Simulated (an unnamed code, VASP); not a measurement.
How long does r²SCAN take for Li2TeS3?

The system is a periodic cell of composition Li2TeS3. A relaxation of cell and atoms at the r²SCAN+rVV10 level (6 atoms, 6×6×6 k mesh) finished in 77 s in the unnamed code, on 2 threads of an Arm Neoverse V2.

Starting cell: 6 atoms, edges of 6.461, 6.461 and 3.723 Å, angles of 106.8°, 106.8° and 48.5°, 18.38 Å³ per atom. Relaxation of cell and atoms, run with the unnamed code. Settings: plane waves to 500 eV with PAW; a 6×6×6 k mesh; no spin polarisation. r²SCAN+rVV10 took 77 s on 2 threads of an Arm Neoverse V2. Result: relaxed volume 18.64 Å³/atom, no gap.

The cell is the same as at the start above. Single point with forces, stress and fields on a grid, run with VASP 6.6.1. Settings: plane waves to 750 eV with PAW (Li_sv, S, Te); a 4×4×6 k mesh; no spin polarisation; PBEsol. Result: no gap, pressure 0.0 GPa.

The r²SCAN+rVV10 run was launched with:
    dft run input.yaml --threads 2 --pin off --max-ram 2211MiB --backend cpu --events-out ev --progress --plain --runs-dir out

Each time is the wall time of a single run on a host shared with other jobs, which makes it rough. The unnamed code was a development build of December 2026, and later builds may differ in speed. The results hold for the settings shown, and need not be converged.
